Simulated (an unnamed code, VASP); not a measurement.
What PBEsol cost for Sn6

The system is an interface cell of composition Sn6.

Cell: 6 atoms, edges of 4.624, 4.624 and 11.279 Å, angles of 90°, 90° and 120°. Single points with forces and stress, run with VASP 6.6.1. Settings: no spin polarisation. Each run used 1 MPI rank on an Intel Xeon Platinum 8259CL (Cascade Lake).

Method  Basis               k mesh  Gap (eV)  Largest force (eV/Å)  Wall time  Notes
PBEsol  PAW (Sn_d), 400 eV  6×6×3   none      0.006                 4.1 min    also fields on a grid
r²SCAN  PAW (Sn_d), 440 eV  4×4×2   –         0.003                 9.4 min

No ratio is drawn from the two times, since the runs differ in settings. The time of r²SCAN includes a first step with PBE, which took 1.9 min.

Another structure of this composition: 6 atoms, edges of 4.013, 4.013 and 13.723 Å, angles of 90°, 90° and 120°. Single point with forces, populations and analysis of states, run with the unnamed code. Settings: plane waves to 420 eV with PAW; a 4×4×2 k mesh; noncollinear spin; HSE06+SOC. Result: no gap, largest force 0.399 eV/Å.

Each step of the r²SCAN run was launched with:
    mpirun -np 1 vasp_std > vasp.out

Each time is the wall time of a single run on a shared host, where other jobs can slow it. The unnamed code was a development build of December 2026. The 4×4×2 mesh is coarse, and a denser one would cost more. Results belong to these settings; their convergence is not shown here.
